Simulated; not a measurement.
ZnSnSiF2: results and run times by method

ZnSnSiF2 has 5 atoms, and is taken here as neutral and with spin multiplicity 1. A run at the CCSD(T)/def2-SVP level (103 basis functions) took 42 s, on 1 thread of an Arm Neoverse V2. Every run below took under a minute.

Neighbour distances: Zn–Sn 2.58 Å, Sn–Si 2.48 Å, Zn–Si 2.89 Å, Si–F 1.62 to 1.64 Å. Single points, run with an electronic-structure code. Settings: core potential. Each run used 1 thread of an Arm Neoverse V2.

Method   Basis                       Energy (hartree)  Correlation energy (hartree)  HOMO–LUMO gap (eV)  Dipole (D)  Wall time  Notes
PBE0     def2-TZVPD (230 functions)  −2482.53679       –                             2.18                3.34        29 s       also forces
MP2      def2-TZVPP (218 functions)  −2480.91375       −1.76010                      –                   –           20 s       16 frozen orbitals
CCSD(T)  def2-SVP (103 functions)    −2479.47140       −0.94282                      –                   –           42 s       16 frozen orbitals

No ratio to PBE0/def2-TZVPD is drawn for MP2/def2-TZVPP or CCSD(T)/def2-SVP, since the runs differ in settings.

The CCSD(T)/def2-SVP run was launched with:
    dft run input.yaml --threads 1 --pin off --max-ram 2610MiB --events-out events.jsonl --progress --plain --runs-dir runs

Each time is the wall time of a single run on a shared host, where other jobs can slow it. The program was a development build of December 2026, and later builds may differ in speed. Unless noted, its times include a search for a lower state from other starts. The results hold for the settings shown, and need not be converged.
